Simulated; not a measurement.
# How long does CCSD(T) take for Si3H3Cl?

Si3H3Cl (SMILES Cl[Si]1[SiH+][SiH2]1) has 7 atoms, and is taken here with a charge of +1 and with spin multiplicity 2. A run at the CCSD(T)/def2-SVP level (87 basis functions) needed 6.3 s, on 2 threads of an AMD EPYC 7R43 (Zen 3). Every run below took under ten seconds.

Neighbour distances: Si–Cl 2.00 Å, Si–Si 2.21 to 2.38 Å, Si–H 1.49 Å. Single points, computed with an electronic-structure code. Settings: unrestricted. Each run used 2 threads of an AMD EPYC 7R43 (Zen 3).
- MP2 (def2-TZVPP, 210 functions; 20 frozen orbitals): 6.3 s; energy −1328.27978 hartree, correlation energy −0.49279 hartree
- CCSD(T) (def2-SVP, 87 functions; 20 frozen orbitals): 6.3 s; energy −1327.76669 hartree, correlation energy −0.45072 hartree

No cost ratio is given, since the runs differ in settings.

The CCSD(T)/def2-SVP run was launched with `dft run input.yaml --threads 2 --pin off --max-ram 4350MiB --events-out events.jsonl --progress --plain --runs-dir runs`.

Times are wall-clock times, each measured once on a host shared with other jobs, which makes it rough. The times of the program are those of a development build of December 2026. Unless noted, its times include a search for a lower state from other starts. Results belong to these settings; their convergence is not shown here.
